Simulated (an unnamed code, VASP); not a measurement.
# What r²SCAN cost for Ta6

The system is a slab of composition Ta6. A relaxation of the atoms at the r²SCAN level (6 atoms, 13×13×1 k mesh) took 10 min in the unnamed code, on 1 thread of an Arm Neoverse V1.

Starting cell: 6 atoms, edges of 2.862, 2.862 and 26.683 Å, angles of 90°, 90° and 109.5°. Relaxation of the atoms, run with the unnamed code. Further output: fields on a grid. Settings: plane waves to 500 eV with PAW; a 13×13×1 k mesh; no spin polarisation. r²SCAN took 10 min on 1 thread of an Arm Neoverse V1. Result: no gap.

Another structure of this composition, at the start: 6 atoms, edges of 2.841, 2.841 and 26.598 Å, angles of 90°, 90° and 109.5°. Relaxation of the atoms, run with VASP 6.6.1. Settings: plane waves to 520 eV with PAW (Ta_pv); a 13×13×1 k mesh; no spin polarisation; PBEsol. Result: no gap.

The r²SCAN run was launched with `dft run input.yaml --threads 1 --pin off --max-ram 2560MiB --backend cpu --events-out ev --progress --plain --runs-dir out`.

Times are wall-clock times, each measured once on a shared host, where other jobs can slow it. The times of the unnamed code are those of a development build of December 2026. Results belong to these settings; their convergence is not shown here.
